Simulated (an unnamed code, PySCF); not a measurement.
# What r²SCAN cost for C3H9GaO

C3H9GaO (SMILES C[CH2][GaH][O]C) has 14 atoms, and is taken here as neutral and with spin multiplicity 1.

Neighbour distances include: Ga–O 1.71 Å, Ga–C 2.07 Å, C–O 1.41 Å, C–C 1.53 Å. Single points, computed with the unnamed code. Each one ran with 2 threads of an Intel Xeon 6975P-C (Granite Rapids).
- r²SCAN-D4 (def2-SVP, 133 functions; no search from other starts): 1.4 s; energy −2119.28955 hartree
- HF (STO-3G, 47 functions): 0.22 s; energy −2092.17985 hartree

No ratio is drawn from the two times, since the runs differ in settings.

Another geometry was used too. Neighbour distances include: Ga–O 1.71 Å, Ga–C 2.05 Å, C–O 1.41 Å, C–C 1.53 Å. TDDFT calculation with polarisability, run with PySCF 2.14.0 (with in-house routines). Settings: def2-SVPD (193 functions); density fitting; PBE0 (6 singlets and 2 triplets). Result: lowest singlet excitation 4.81 eV, HOMO–LUMO gap 6.29 eV.

The r²SCAN-D4/def2-SVP run was launched with `dft run input.yaml --threads 2 --pin off --max-ram 4350MiB --events-out events.jsonl --progress --plain --runs-dir runs`.

Times are wall-clock times, each measured once on a host shared with other jobs, which makes it rough. The unnamed code was a development build of December 2026, and later builds may differ in speed. Unless noted, its times include a search for a lower state from other starts. Results belong to these settings; their convergence is not shown here.
